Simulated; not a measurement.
# How long does r²SCAN take for P2SeS?

P2SeS (SMILES [Se]=S1P=P1) has 4 atoms, and is taken here as neutral and with spin multiplicity 1. A run at the r²SCAN-D4/def2-SVP level (86 basis functions) needed 2.4 s, on 2 threads of an Intel Xeon at 2.5 GHz (Skylake/Cascade Lake). Every run below took under ten seconds.

Neighbour distances: Se–S 2.10 Å, P–S 2.27 Å, P–P 2.01 Å. Single points, run with an electronic-structure code. Each one ran with 2 threads of an Intel Xeon at 2.5 GHz (Skylake/Cascade Lake).
- r²SCAN-D4 (def2-SVP, 86 functions; no search from other starts): 2.4 s; energy −3481.72299 hartree, HOMO–LUMO gap 1.18 eV
- HF (STO-3G, 45 functions): 0.74 s; energy −3440.46110 hartree

No ratio is drawn from the two times, since the runs differ in settings.

The r²SCAN-D4/def2-SVP run was launched with `dft run input.yaml --threads 2 --pin off --max-ram 4350MiB --events-out events.jsonl --progress --plain --runs-dir runs`.

Times are wall-clock times, each measured once on a host shared with other jobs, which makes it rough. The program was a development build of December 2026, and later builds may differ in speed. Unless noted, its times include a search for a lower state from other starts. The results hold for the settings shown, and need not be converged.
